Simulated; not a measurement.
# How long does r²SCAN take for C5H10AlN?

C5H10AlN has 17 atoms, and is taken here as neutral and with spin multiplicity 1. A run at the r²SCAN-D4/def2-SVP level (152 basis functions) needed 2.5 s, on 4 threads of an Arm Neoverse V1. Every run below took under ten seconds.

Neighbour distances include: Al–N 1.84 Å, Al–C 2.02 to 2.46 Å, C–N 1.46 to 1.47 Å, C–C 1.54 to 1.55 Å. Single points, computed with an electronic-structure code. Each one ran with 4 threads of an Arm Neoverse V1.

| Method | Basis | Energy (hartree) | Wall time | Notes |
| --- | --- | --- | --- | --- |
| r²SCAN-D4 | def2-SVP (152 functions) | −493.27385 | 2.5 s | no search from other starts |
| HF | STO-3G (49 functions) | −485.66053 | 0.24 s |  |

No cost ratio is given, since the runs differ in settings.

The r²SCAN-D4/def2-SVP run was launched with `dft run input.yaml --threads 4 --pin off --max-ram 7830MiB --events-out events.jsonl --progress --plain --runs-dir runs`.

Each time is the wall time of a single run on a host shared with other jobs, which makes it rough. The program was a development build of December 2026, and later builds may differ in speed. Unless noted, its times include a search for a lower state from other starts. Results belong to these settings; their convergence is not shown here.
